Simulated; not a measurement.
CaAl2SiO6 at 2 levels of theory: results, times and hardware

The system is a crystal of composition CaAl2SiO6. A run at the r²SCAN level (20 atoms, 3×3×4 k mesh) took 66 s, on 1 thread of an Arm Neoverse V2.

Cell: 20 atoms, space group C2, edges of 6.530, 6.530 and 5.337 Å, angles of 101.9°, 101.9° and 83.8°, 10.87 Å³ per atom. Single points with forces, stress, populations and field gradients, computed with an electronic-structure code. Settings: a 3×3×4 k mesh; no spin polarisation. Hardware for each run: 1 thread of an Arm Neoverse V2.

Method  Basis        Gap (eV)  Pressure (GPa)  Largest force (eV/Å)  Wall time  Notes
PBE     PAW, 420 eV  4.53      −0.2            0.061                 33 s
r²SCAN  PAW, 500 eV  5.24      −5.8            0.341                 66 s       also fields on a grid

No cost ratio is given, since the runs differ in settings.

The r²SCAN run was launched with:
    dft run input.yaml --threads 1 --pin off --max-ram 2560MiB --backend cpu --events-out ev --progress --plain --runs-dir out

Each time is the wall time of a single run on a shared host, where other jobs can slow it. The times of the program are those of a development build of December 2026. Gaps are read on the k mesh, which can miss the band edges. Results belong to these settings; their convergence is not shown here.
